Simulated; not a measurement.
# What r²SCAN and HSE06 cost for TaMo30S64

The system is a supercell of composition TaMo30S64 with a charge of −3 per cell. A run at the HSE06 level (95 atoms, 1×1×1 shifted k mesh) finished in 22 s, on one NVIDIA H100 GPU and 4 threads of an AMD EPYC 7R13 (Zen 3). Every run below took under a minute.

Cell: 95 atoms, edges of 12.489, 12.489 and 12.083 Å, angles of 90°, 90° and 120°, 17.18 Å³ per atom. Single points with forces, run with an electronic-structure code. Settings: a 1×1×1 shifted k mesh; no spin polarisation. Each one ran with one NVIDIA H100 GPU and 4 threads of an AMD EPYC 7R13 (Zen 3).

| Method | Basis | Gap (eV) | Largest force (eV/Å) | Wall time |
| --- | --- | --- | --- | --- |
| r²SCAN | PAW (an earlier set), 500 eV | 0.36 | 0.228 | 3.1 s |
| HSE06 | PAW (an earlier set), 420 eV | 0.72 | 0.598 | 22 s |

No cost ratio is given, since the runs differ in settings.

Times are wall-clock times, each measured once on a host shared with other jobs, which makes it rough. Other jobs may have used the GPU too. The times of the program are those of a development build of December 2026. Gaps lie between the cell's highest filled and lowest empty level on the k mesh. Results belong to these settings; their convergence is not shown here.
